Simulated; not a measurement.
Timings for SiH2Se2Cl2: HF and PBE0

SiH2Se2Cl2 has 7 atoms, and is taken here with a charge of −1 and with spin multiplicity 2. A run at the PBE0/def2-SVPD level (176 basis functions) finished in 14 s, on 2 threads of an Arm Neoverse V1. Every run below took under a minute.

Neighbour distances: Si–Se 2.26 Å, Si–Cl 2.06 Å, Se–H 1.47 Å. Single point, computed with an electronic-structure code. Settings: def2-SVPD (176 functions); unrestricted; no search from other starts. PBE0 took 14 s on 2 threads of an Arm Neoverse V1. Result: energy −6012.42470 hartree.

Another geometry was used too. Neighbour distances: Si–Se 2.26 Å, Si–Cl 2.04 Å, Se–H 1.47 Å. Single point with forces, computed with an electronic-structure code. Settings: cc-pVTZ-DK (216 functions); unrestricted; density fitting. HF took 30 s on 4 threads of an Arm Neoverse V2. Result: energy −6068.87472 hartree.

The PBE0/def2-SVPD run was launched with:
    dft run input.yaml --threads 2 --pin off --max-ram 6090MiB --events-out events.jsonl --progress --plain --runs-dir runs

Times are wall-clock times, each measured once on a shared host, where other jobs can slow it. The program was a development build of December 2026, and later builds may differ in speed. Unless noted, its times include a search for a lower state from other starts. Results belong to these settings; their convergence is not shown here.
